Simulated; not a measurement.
# Timings for BSnPH6: HF and r²SCAN

BSnPH6 (SMILES [BH3-][PH2+][SnH]) has 9 atoms, and is taken here as neutral and with spin multiplicity 1. A run at the r²SCAN-D4/def2-SVP level (88 basis functions) took 1.4 s, on 2 threads of an Arm Neoverse V2. Every run below took under ten seconds.

Neighbour distances include: Sn–P 2.51 Å, B–P 1.94 Å, Sn–H 1.79 Å, P–H 1.38 Å. Single points, computed with an electronic-structure code. Each one ran with 2 threads of an Arm Neoverse V2.

| Method | Basis | Energy (hartree) | Wall time | Notes |
| --- | --- | --- | --- | --- |
| r²SCAN-D4 | def2-SVP (88 functions) | −583.99108 | 1.4 s | no search from other starts; core potential |
| HF | STO-3G (47 functions) | −6328.04222 | 0.30 s |  |

No cost ratio is given, since the runs differ in settings.

The r²SCAN-D4/def2-SVP run was launched with `dft run input.yaml --threads 2 --pin off --max-ram 4350MiB --events-out events.jsonl --progress --plain --runs-dir runs`.

Times are wall-clock times, each measured once on a shared host, where other jobs can slow it. The program was a development build of December 2026, and later builds may differ in speed. Unless noted, its times include a search for a lower state from other starts. Results belong to these settings; their convergence is not shown here.
